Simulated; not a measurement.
# Hg2In2IBr3: results and run times by method

The system is a crystal of composition Hg2In2IBr3. A run at the r²SCAN level (8 atoms, 6×6×2 k mesh) took 25 s, on 1 thread of an Intel Xeon 6975P-C (Granite Rapids).

Cell: 8 atoms, space group P4/mmm, edges of 5.023, 5.023 and 13.739 Å, angles of 90°, 43.32 Å³ per atom. Single points with forces and stress, computed with an electronic-structure code. Settings: no spin polarisation. Hardware for each run: 1 thread of an Intel Xeon 6975P-C (Granite Rapids).

| Method | Basis | k mesh | Gap (eV) | Pressure (GPa) | Largest force (eV/Å) | Wall time |
| --- | --- | --- | --- | --- | --- | --- |
| PBE | PAW, 420 eV | 4×4×1 | 0.92 | 0.2 | 0.067 | 4.2 s |
| r²SCAN | PAW, 500 eV | 6×6×2 | 1.21 | −0.7 | 0.154 | 25 s |

No cost ratio is given, since the runs differ in settings.

The r²SCAN run was launched with `dft run input.yaml --threads 1 --pin off --max-ram 2560MiB --backend cpu --events-out ev --progress --plain --runs-dir out`.

Times are wall-clock times, each measured once on a host shared with other jobs, which makes it rough. The program was a development build of December 2026, and later builds may differ in speed. Gaps are read on the k mesh, which can miss the band edges. Results belong to these settings; their convergence is not shown here.
